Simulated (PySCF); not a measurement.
# How long does PBE0 take for C5H8S?

C5H8S (SMILES C1CC1C1CS1) has 14 atoms, and is taken here as neutral and with spin multiplicity 1. An NMR calculation at the PBE0/def2-SVPD level (191 basis functions) finished in 68 s in PySCF, on 1 thread of an Arm Neoverse N1. Every run below took under five minutes.

Neighbour distances: C–S 1.80 to 1.82 Å, C–C 1.48 to 1.50 Å, C–H 1.08 to 1.09 Å. NMR calculations, computed with PySCF 2.14.0 (with in-house routines). Settings: density fitting. Each run used 1 thread of an Arm Neoverse N1.

| Method | Basis | Mean C shielding (ppm) | Mean H shielding (ppm) | HOMO–LUMO gap (eV) | Wall time | Notes |
| --- | --- | --- | --- | --- | --- | --- |
| CAM-B3LYP | ANO-RCC-VDZP (128 functions) | 170.9 | 30.64 | 8.86 | 58 s | also field gradients |
| PBE0 | def2-SVPD (191 functions) | 175.4 | 30.72 | 6.65 | 68 s | also fields on a grid |

No cost ratio is given, since the runs differ in settings.

Each time is the wall time of a single run on a host shared with other jobs, which makes it rough. Results belong to these settings; their convergence is not shown here.
